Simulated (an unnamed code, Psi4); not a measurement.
The cost of calculations on C2H3Cl

C2H3Cl has 6 atoms, and is taken here with a charge of +1 and with spin multiplicity 2. A run at the CCSD(T)/def2-TZVPP level (146 basis functions) took 16 s in the unnamed code, on 4 threads of an Intel Xeon Platinum 8488C (Sapphire Rapids).

Neighbour distances: C–Cl 1.72 Å, C–C 1.32 Å, C–H 1.08 Å. Single points, run with the unnamed code. Settings: unrestricted. Each one ran with 4 threads of an Intel Xeon Platinum 8488C (Sapphire Rapids).

Method     Basis                       Energy (hartree)  Correlation energy (hartree)  Wall time  Notes
PBE-D4     def2-TZVPP (146 functions)  −537.57911        –                             1.1 s
r²SCAN-D4  def2-TZVPP (146 functions)  −537.79026        –                             1.7 s
B3LYP-D4   def2-TZVPP (146 functions)  −537.89178        –                             1.1 s
PBE0-D4    def2-TZVPP (146 functions)  −537.62032        –                             1.2 s
ωB97M-V    def2-TZVPP (146 functions)  −537.80201        –                             2.9 s
B2PLYP     def2-TZVPP (146 functions)  −537.66352        –                             1.6 s      7 frozen orbitals
MP2        def2-QZVPP (274 functions)  −537.18733        −0.50315                      9.5 s      7 frozen orbitals
CCSD(T)    def2-TZVPP (146 functions)  −537.19793        −0.53013                      16 s       7 frozen orbitals

No ratio to PBE-D4/def2-TZVPP is drawn for the higher levels, because of different settings or searches for a lower state.

Another geometry was used too. Neighbour distances: C–Cl 1.67 Å, C–C 1.37 Å, C–H 1.08 to 1.09 Å. Single points, run with Psi4 1.11. Settings: unrestricted.

Method   Basis                      Energy (hartree)  Correlation energy (hartree)  Notes
r²SCAN   6-31G* (52 functions)      −537.72844        –                             also forces
ωB97X    def2-TZVP (117 functions)  −537.84536        –
CCSD(T)  pcseg-1 (61 functions)     −536.98624        −0.41577                      7 frozen orbitals

No ratio to r²SCAN/6-31G* is drawn for ωB97X/def2-TZVP or CCSD(T)/pcseg-1, since the runs differ in hardware or settings.

The CCSD(T)/def2-TZVPP run was launched with:
    dft run in.yaml --threads 4 --pin off --events-out ev --progress --plain --max-ram 10444MiB

Times are wall-clock times, each measured once on a shared host, where other jobs can slow it. The unnamed code was a development build of December 2026, and later builds may differ in speed. Unless noted, its times include a search for a lower state from other starts. Results belong to these settings; their convergence is not shown here.
